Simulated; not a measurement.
# The cost of calculations on C6H16Sn

C6H16Sn has 23 atoms, and is taken here as neutral and with spin multiplicity 3, which need not be its ground state. A run at the PBE0-D4/def2-TZVP level (332 basis functions) needed 9.5 s, on one NVIDIA H100 GPU and 2 threads of an AMD EPYC 7R13 (Zen 3). Every run below took under ten seconds.

Neighbour distances: Sn–C 2.18 Å, C–C 1.53 Å, Sn–H 1.73 Å, C–H 1.10 Å. Single points, computed with an electronic-structure code. Settings: def2-TZVP (332 functions); unrestricted; no search from other starts; core potential. Each one ran with one NVIDIA H100 GPU and 2 threads of an AMD EPYC 7R13 (Zen 3).

| Method | Energy (hartree) | Wall time | Notes |
| --- | --- | --- | --- |
| PBE-D4 | −452.09055 | 7.0 s | started from an earlier run |
| r²SCAN-D4 | −452.35026 | 8.0 s | started from an earlier run |
| PBE0-D4 | −452.13495 | 9.5 s |  |

No ratio to PBE-D4 is drawn for r²SCAN-D4 or PBE0-D4, because of different settings or a start from an earlier run.

The PBE0-D4 run was launched with `dft run in.yaml --threads 2 --pin off --events-out ev --progress --plain --max-ram 32768MiB --backend cuda --devices 0, --max-vram 18GiB`.

Times are wall-clock times, each measured once on a shared host, where other jobs can slow it. Other jobs may have used the GPU too. The program was a development build of December 2026, and later builds may differ in speed. The results hold for the settings shown, and need not be converged.
